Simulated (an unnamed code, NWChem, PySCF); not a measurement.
# CH5MgN: results and run times by method

CH5MgN has 8 atoms, and is taken here as neutral and with spin multiplicity 1. A run at the CCSD(T)/def2-TZVPD level (154 basis functions) needed 12 s in the unnamed code, on 4 threads of an Arm Neoverse V2, building on an earlier run.

Neighbour distances: Mg–N 1.90 Å, Mg–C 2.09 Å, N–H 1.01 Å, C–H 1.09 Å. Single points, run with the unnamed code. Settings: no search from other starts. Each run used 4 threads of an Arm Neoverse V2.

| Method | Basis | Energy (hartree) | Correlation energy (hartree) | HOMO–LUMO gap (eV) | Wall time | Notes |
| --- | --- | --- | --- | --- | --- | --- |
| BLYP-D4 | def2-TZVP (124 functions) | −295.96343 | – | 3.37 | 0.60 s | started from an earlier run |
| PBE-D4 | def2-TZVP (124 functions) | −295.74235 | – | 3.48 | 0.55 s | started from an earlier run |
| r²SCAN-D4 | def2-TZVP (124 functions) | −295.90799 | – | 4.21 | 1.1 s | started from an earlier run |
| HF | 6-31G (41 functions) | −294.79061 | – | 11.16 | 0.10 s |  |
| B3LYP-D4 | def2-TZVP (124 functions) | −296.02861 | – | 4.99 | 0.65 s | started from an earlier run |
| r²SCAN0-D4 | def2-TZVP (124 functions) | −295.89105 | – | 5.97 | 1.2 s | started from an earlier run |
| ωB97M-V | def2-TZVP (124 functions) | −295.92827 | – | 9.02 | 2.2 s | started from an earlier run |
| B2PLYP | def2-TZVP (124 functions) | −295.84017 | – | – | 0.90 s | 3 frozen orbitals; started from an earlier run |
| MP2 | def2-TZVP (124 functions) | −295.47473 | −0.59604 | – | 0.35 s | 3 frozen orbitals; started from an earlier run |
| RPA@PBE | def2-TZVP (124 functions) | −295.80992 | −0.95566 | – | 1.0 s | 3 frozen orbitals; started from an earlier run |
| CCSD(T) | def2-TZVPD (154 functions) | −295.53145 | −0.65154 | – | 12 s | 3 frozen orbitals; started from an earlier run |

No ratio to PBE-D4/def2-TZVP is drawn for the higher levels, because of different settings or a start from an earlier run.

Another geometry was used too. Neighbour distances: Mg–N 1.90 Å, Mg–C 2.07 Å, N–H 1.02 Å, C–H 1.11 Å. Single points, run with PySCF 2.14.0. Hardware for each run: 1 thread of an Intel Xeon at 2.5 GHz (Skylake/Cascade Lake).

| Method | Basis | Energy (hartree) | Correlation energy (hartree) | HOMO–LUMO gap (eV) | Notes |
| --- | --- | --- | --- | --- | --- |
| MP2 | 6-311G** (95 functions) | −295.41893 | −0.55689 | – | Cartesian functions |
| G₀W₀@SVWN5 | pc-1 (63 functions) | – | – | 8.64 | density fitting |

The GW gap is that between quasiparticle levels.

Another geometry was used too. Neighbour distances: Mg–N 1.89 Å, Mg–C 2.08 Å, N–H 1.01 Å, C–H 1.09 Å. Single points, run with NWChem 7.3.0.

| Method | Basis | Energy (hartree) | Correlation energy (hartree) | HOMO–LUMO gap (eV) | Dipole (D) | Notes |
| --- | --- | --- | --- | --- | --- | --- |
| PBE-D2 | 3-21G (41 functions) | −294.01322 | – | – | – |  |
| HF | 3-21G (41 functions) | −293.17989 | – | – | – | also forces |
| B3LYP | 6-31G* (59 functions) | −295.95453 | – | 4.94 | 0.48 | Cartesian functions; also forces |
| MP2 | 6-31G* (56 functions) | −295.14746 | −0.33346 | – | – | 3 frozen orbitals |

No ratio to PBE-D2/3-21G is drawn for B3LYP/6-31G* or MP2/6-31G*, since the runs differ in hardware and settings.

The CCSD(T)/def2-TZVPD run was launched with `dft run in.yaml --threads 4 --pin off --events-out ev --progress --plain --max-ram 3916MiB`.

Times are wall-clock times, each measured once on a shared host, where other jobs can slow it. The times of the unnamed code are those of a development build of December 2026. The results hold for the settings shown, and need not be converged.
